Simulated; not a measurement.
# C2H6SZn at 11 levels of theory: results, times and hardware

C2H6SZn (SMILES C[S][Zn][CH3]) has 10 atoms, and is taken here as neutral and with spin multiplicity 1. A run at the CCSD(T)/def2-TZVPP level (252 basis functions) took 2.4 min, on 4 threads of an Arm Neoverse V2.

Neighbour distances: Zn–S 2.17 Å, Zn–C 1.94 Å, C–S 1.82 Å, C–H 1.09 Å. Single points, run with an electronic-structure code. Hardware for each run: 4 threads of an Arm Neoverse V2.

| Method | Basis | Energy (hartree) | Correlation energy (hartree) | HOMO–LUMO gap (eV) | Dipole (D) | Wall time | Notes |
| --- | --- | --- | --- | --- | --- | --- | --- |
| LDA | def2-TZVPP (252 functions) | −2252.44897 | – | 3.96 | – | 1.2 s |  |
| BLYP-D4 | def2-TZVPP (252 functions) | −2257.52866 | – | 3.95 | – | 1.9 s |  |
| B97M-V | def2-TZVPP (252 functions) | −2257.02400 | – | 4.42 | – | 8.0 s |  |
| r²SCAN-D4 | def2-TZVPP (252 functions) | −2257.39056 | – | 4.58 | 1.75 | 4.2 s | also forces |
| HSE06-D4 | def2-TZVPP (252 functions) | −2256.98362 | – | 5.21 | – | 3.7 s |  |
| PBE0-D4 | def2-TZVPP (252 functions) | −2256.99821 | – | 5.97 | – | 3.6 s |  |
| r²SCAN0-D4 | def2-TZVPP (252 functions) | −2257.34108 | – | 6.31 | – | 6.0 s |  |
| PBE-QIDH | def2-TZVPP (252 functions) | −2256.64953 | – | – | – | 6.0 s | 16 frozen orbitals |
| MP2 | def2-QZVPP (464 functions) | −2255.80386 | −1.12218 | – | – | 27 s | 16 frozen orbitals |
| RPA@PBE | def2-TZVPP (252 functions) | −2256.10869 | −1.55376 | – | – | 6.5 s | 16 frozen orbitals |
| CCSD(T) | def2-TZVPP (252 functions) | −2255.70381 | −1.07896 | – | – | 2.4 min | 16 frozen orbitals |

On like hardware and at like settings, PBE0-D4/def2-TZVPP took about 3.0 times as long as LDA/def2-TZVPP, PBE-QIDH/def2-TZVPP about 5.0 times and CCSD(T)/def2-TZVPP about 120 times. No ratio to LDA/def2-TZVPP is drawn for r²SCAN-D4/def2-TZVPP, MP2/def2-QZVPP or RPA@PBE/def2-TZVPP, because of different settings or possibly different loads on the hosts.

The CCSD(T)/def2-TZVPP run was launched with `dft run in.yaml --threads 4 --pin off --events-out ev --progress --plain --max-ram 10444MiB`.

Times are wall-clock times, each measured once on a host shared with other jobs, which makes it rough. The times of the program are those of a development build of December 2026. Unless noted, its times include a search for a lower state from other starts. The results hold for the settings shown, and need not be converged.
